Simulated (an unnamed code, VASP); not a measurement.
Ge3Si6C9 at 2 levels of theory: results, times and hardware

The system is a slab of composition Ge3Si6C9. A run at the HSE06+SOC level (18 atoms, 2×2×1 k mesh) finished in 2.3 min in the unnamed code, on one NVIDIA H100 GPU and 2 threads of an AMD EPYC 7R13 (Zen 3).

Cell: 18 atoms, edges of 9.387, 9.386 and 15.000 Å, angles of 90°, 90° and 120°. Single point with forces, populations and analysis of states, computed with the unnamed code. Settings: plane waves to 420 eV with fully relativistic PAW; a 2×2×1 k mesh; noncollinear spin. HSE06+SOC took 2.3 min on one NVIDIA H100 GPU and 2 threads of an AMD EPYC 7R13 (Zen 3). Result: gap 3.24 eV, largest force 0.073 eV/Å.

The cell is the same as above. Single point with forces and stress, run with VASP 6.6.1. Settings: plane waves to 520 eV with PAW (C, Ge_d, Si); a 3×3×1 k mesh; no spin polarisation. PBEsol result: gap 2.39 eV, largest force 0.058 eV/Å.

The HSE06+SOC run was launched with:
    dft run in.yaml --threads 2 --pin off --max-ram 19000MiB --runs-dir r --events-out ev --progress --plain --backend cuda --devices 0, --max-vram 18GiB

Each time is the wall time of a single run on a host shared with other jobs, which makes it rough. Other jobs may have used the GPU too. The times of the unnamed code are those of a development build of December 2026. With spin, its times can include a search for a lower state. Gaps lie between the cell's highest filled and lowest empty level on the k mesh. Results belong to these settings; their convergence is not shown here.
